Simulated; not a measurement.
# The cost of calculations on LiBSi2H3Br

LiBSi2H3Br has 8 atoms, and is taken here as neutral and with spin multiplicity 1. A run at the r²SCAN-D4/def2-SVP level (106 basis functions) needed 4.2 s, on 2 threads of an Arm Neoverse V2. Every run below took under ten seconds.

Neighbour distances include: B–Br 2.13 Å, Li–Br 2.57 Å, B–Si 1.93 to 2.05 Å, Li–Si 2.51 to 2.59 Å. Single points, run with an electronic-structure code. Hardware for each run: 2 threads of an Arm Neoverse V2.
- r²SCAN-D4 (def2-SVP, 106 functions; no search from other starts): 4.2 s; energy −3186.54332 hartree
- HF (STO-3G, 49 functions): 0.30 s; energy −3149.23091 hartree

No cost ratio is given, since the runs differ in settings.

The r²SCAN-D4/def2-SVP run was launched with `dft run input.yaml --threads 2 --pin off --max-ram 4350MiB --events-out events.jsonl --progress --plain --runs-dir runs`.

Times are wall-clock times, each measured once on a shared host, where other jobs can slow it. The times of the program are those of a development build of December 2026. Unless noted, its times include a search for a lower state from other starts. The results hold for the settings shown, and need not be converged.
